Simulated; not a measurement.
# The cost of calculations on CH8OSi2

CH8OSi2 has 12 atoms, and is taken here with a charge of +1 and with spin multiplicity 2. A run at the MP2/pcseg-2 level (240 basis functions) took 64 s, on 4 threads of an Arm Neoverse V1. Every run below took under five minutes.

Neighbour distances include: Si–Si 2.35 Å, Si–O 1.66 Å, Si–C 1.88 Å, Si–H 1.49 Å. Single points, run with an electronic-structure code. Settings: unrestricted. Hardware for each run: 4 threads of an Arm Neoverse V1.

| Method | Basis | Energy (hartree) | Correlation energy (hartree) | Wall time | Notes |
| --- | --- | --- | --- | --- | --- |
| HSE06-D3(BJ) | x2c-TZVPPall (258 functions) | −697.78299 | – | 7.0 s |  |
| ωB97M-V | def2-mTZVPP (137 functions) | −697.91258 | – | 12 s | density fitting; scalar-relativistic |
| MP2 | pcseg-2 (240 functions) | −695.66591 | −0.64027 | 64 s | 12 frozen orbitals; also forces |

No ratio to HSE06-D3(BJ)/x2c-TZVPPall is drawn for MP2/pcseg-2, since the runs differ in settings.

The MP2/pcseg-2 run was launched with `dft run in.yaml --threads 4 --pin off --events-out ev --progress --plain --max-ram 10444MiB`.

Each time is the wall time of a single run on a shared host, where other jobs can slow it. The program was a development build of December 2026, and later builds may differ in speed. Unless noted, its times include a search for a lower state from other starts. Results belong to these settings; their convergence is not shown here.
